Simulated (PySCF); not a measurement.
# C2H7NSSi2: results and run times by method

C2H7NSSi2 (SMILES CS[SiH2][SiH2]C#N) has 13 atoms, and is taken here as neutral and with spin multiplicity 1. An NMR calculation at the B3LYP/pcSseg-1 level (158 basis functions) took 14 s in PySCF, on 1 thread of an Arm Neoverse V2.

Neighbour distances include: Si–S 2.14 Å, Si–Si 2.34 Å, C–S 1.82 Å, Si–C 1.86 Å. NMR calculations, run with PySCF 2.14.0 (with in-house routines). Settings: pcSseg-1 (158 functions); density fitting. Each run used 1 thread of an Arm Neoverse V2.

| Method | Mean C shielding (ppm) | Mean H shielding (ppm) | HOMO–LUMO gap (eV) | Wall time |
| --- | --- | --- | --- | --- |
| OPBE | 119.4 | 27.74 | 4.53 | 18 s |
| PBE | 112.9 | 27.67 | 4.40 | 18 s |
| B3LYP | 110.3 | 27.99 | 6.08 | 14 s |
| CAM-B3LYP | 112.4 | 27.99 | 8.91 | 19 s |
| PBE0 | 114.8 | 27.82 | 6.49 | 14 s |

On like hardware and at like settings, PBE0 took about 0.80 times as long as PBE. A ratio under one can come from fewer iterations or a quieter host.

Each time is the wall time of a single run on a host shared with other jobs, which makes it rough. The results hold for the settings shown, and need not be converged.
